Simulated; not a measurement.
# The cost of calculations on C4H10BN

C4H10BN (SMILES BC1CCC1N) has 16 atoms, and is taken here as neutral and with spin multiplicity 1. A run at the r²SCAN-D4/def2-SVP level (134 basis functions) needed 2.3 s, on 2 threads of an Intel Xeon 6975P-C (Granite Rapids).

Neighbour distances include: C–N 1.44 Å, C–C 1.53 to 1.55 Å, B–C 1.56 Å, N–H 1.01 Å. Single points, run with an electronic-structure code. Each run used 2 threads of an Intel Xeon 6975P-C (Granite Rapids).
- r²SCAN-D4 (def2-SVP, 134 functions; no search from other starts): 2.3 s; energy −237.65561 hartree, HOMO–LUMO gap 3.45 eV
- HF (STO-3G, 40 functions): 0.24 s; energy −233.52298 hartree

No cost ratio is given, since the runs differ in settings.

The r²SCAN-D4/def2-SVP run was launched with `dft run input.yaml --threads 2 --pin off --max-ram 5220MiB --events-out events.jsonl --progress --plain --runs-dir runs`.

Each time is the wall time of a single run on a host shared with other jobs, which makes it rough. The program was a development build of December 2026, and later builds may differ in speed. Unless noted, its times include a search for a lower state from other starts. The results hold for the settings shown, and need not be converged.
